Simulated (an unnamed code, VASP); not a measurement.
# WMoSe4: results and run times by method

The system is a crystal of composition WMoSe4. A relaxation of cell and atoms at the r²SCAN+rVV10 level (6 atoms, 4×8×4 k mesh) finished in 2.6 min in the unnamed code, on 2 threads of an AMD EPYC 7R13 (Zen 3).

Starting cell: 6 atoms, space group P2/m, edges of 6.736, 3.240 and 5.615 Å, angles of 90°, 90.4° and 90°, 20.42 Å³ per atom. Relaxation of cell and atoms, computed with the unnamed code. Settings: plane waves to 500 eV with PAW; a 4×8×4 k mesh; no spin polarisation. r²SCAN+rVV10 took 2.6 min on 2 threads of an AMD EPYC 7R13 (Zen 3). Result: relaxed volume 20.56 Å³/atom, no gap.

The cell is the same as at the start above. Single point with forces and stress, run with VASP 6.6.1. Settings: plane waves to 500 eV with PAW (Mo_sv, Se, W_sv); a 4×6×4 k mesh; no spin polarisation; PBEsol. Result: no gap, pressure 0.3 GPa, largest force 0.047 eV/Å.

The r²SCAN+rVV10 run was launched with `dft run input.yaml --threads 2 --pin off --max-ram 29491MiB --backend cpu --events-out ev --progress --plain --runs-dir out`.

Each time is the wall time of a single run on a host shared with other jobs, which makes it rough. The unnamed code was a development build of December 2026, and later builds may differ in speed. The results hold for the settings shown, and need not be converged.
